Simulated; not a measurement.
# C2H3GaOZn at 4 levels of theory: results, times and hardware

C2H3GaOZn has 8 atoms, and is taken here as neutral and with spin multiplicity 1. A run at the CCSD(T)/def2-SVP level (120 basis functions) took 44 s, on 2 threads of an Intel Xeon at 2.5 GHz (Skylake/Cascade Lake). Every run below took under a minute.

Neighbour distances include: Ga–O 1.77 Å, Zn–O 1.76 Å, Zn–C 1.90 Å, C–C 1.34 Å. Single points, computed with an electronic-structure code. Hardware for each run: 2 threads of an Intel Xeon at 2.5 GHz (Skylake/Cascade Lake).
- PBE0 (def2-TZVPD, 246 functions; also forces): 26 s; energy −3856.90167 hartree, HOMO–LUMO gap 5.98 eV, dipole 0.80 D
- MP2 (def2-TZVPP, 247 functions; 17 frozen orbitals): 20 s; energy −3855.09029 hartree, correlation energy −1.60431 hartree
- CCSD(T) (def2-SVP, 120 functions; 17 frozen orbitals): 44 s; energy −3853.85464 hartree, correlation energy −1.04299 hartree

No ratio to PBE0/def2-TZVPD is drawn for MP2/def2-TZVPP or CCSD(T)/def2-SVP, since the runs differ in settings.

Another geometry was used too. Neighbour distances include: Ga–O 1.74 Å, Zn–O 1.80 Å, Zn–C 1.98 Å, C–C 1.32 Å. Single point, run with an electronic-structure code. Settings: def2-SVP (120 functions); no search from other starts. r²SCAN-D4 took 4.5 s on 2 threads of an Intel Xeon at 2.5 GHz (Skylake/Cascade Lake). Result: energy −3856.78856 hartree.

The CCSD(T)/def2-SVP run was launched with `dft run input.yaml --threads 2 --pin off --max-ram 4350MiB --events-out events.jsonl --progress --plain --runs-dir runs`.

Times are wall-clock times, each measured once on a shared host, where other jobs can slow it. The program was a development build of December 2026, and later builds may differ in speed. Unless noted, its times include a search for a lower state from other starts. The results hold for the settings shown, and need not be converged.
